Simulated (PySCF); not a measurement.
# Timings for C3H14Si3: PBE0 and HSE06

C3H14Si3 (SMILES CCC([SiH3])([SiH3])[SiH3]) has 20 atoms, and is taken here as neutral and with spin multiplicity 1. An NMR calculation at the HSE06/def2-SVPD level (244 basis functions) finished in 1.8 min in PySCF, on 1 thread of an Arm Neoverse N1. Every run below took under five minutes.

Neighbour distances: Si–C 1.91 Å, C–C 1.52 to 1.54 Å, Si–H 1.46 to 1.47 Å, C–H 1.09 to 1.10 Å. NMR calculations with field gradients, run with PySCF 2.14.0 (with in-house routines). Settings: density fitting. Each run used 1 thread of an Arm Neoverse N1.

| Method | Basis | Mean C shielding (ppm) | Mean H shielding (ppm) | HOMO–LUMO gap (eV) | Wall time |
| --- | --- | --- | --- | --- | --- |
| HSE06 | def2-SVPD (244 functions) | 180.4 | 28.64 | 7.60 | 1.8 min |
| PBE0 | pcSseg-1 (193 functions) | 172.8 | 28.65 | 8.49 | 47 s |

No cost ratio is given, since the runs differ in settings.

Each time is the wall time of a single run on a shared host, where other jobs can slow it. The results hold for the settings shown, and need not be converged.
